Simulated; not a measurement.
# C2H5MgO at 2 levels of theory: results, times and hardware

C2H5MgO (SMILES [CH2]C[O][MgH]) has 9 atoms, and is taken here as neutral and with spin multiplicity 2. A run at the r²SCAN-D4/def2-SVP level (85 basis functions) took 2.1 s, on 2 threads of an Arm Neoverse V2. Every run below took under ten seconds.

Neighbour distances include: Mg–O 1.70 Å, C–O 1.40 Å, C–C 1.48 Å, Mg–H 1.54 Å. Single points, computed with an electronic-structure code. Settings: unrestricted. Hardware for each run: 2 threads of an Arm Neoverse V2.

| Method | Basis | Energy (hartree) | Wall time | Notes |
| --- | --- | --- | --- | --- |
| r²SCAN-D4 | def2-SVP (85 functions) | −354.15940 | 2.1 s | no search from other starts |
| HF | STO-3G (29 functions) | −348.61163 | 0.10 s |  |

No cost ratio is given, since the runs differ in settings.

The r²SCAN-D4/def2-SVP run was launched with `dft run input.yaml --threads 2 --pin off --max-ram 4350MiB --events-out events.jsonl --progress --plain --runs-dir runs`.

Times are wall-clock times, each measured once on a shared host, where other jobs can slow it. The times of the program are those of a development build of December 2026. Unless noted, its times include a search for a lower state from other starts. The results hold for the settings shown, and need not be converged.
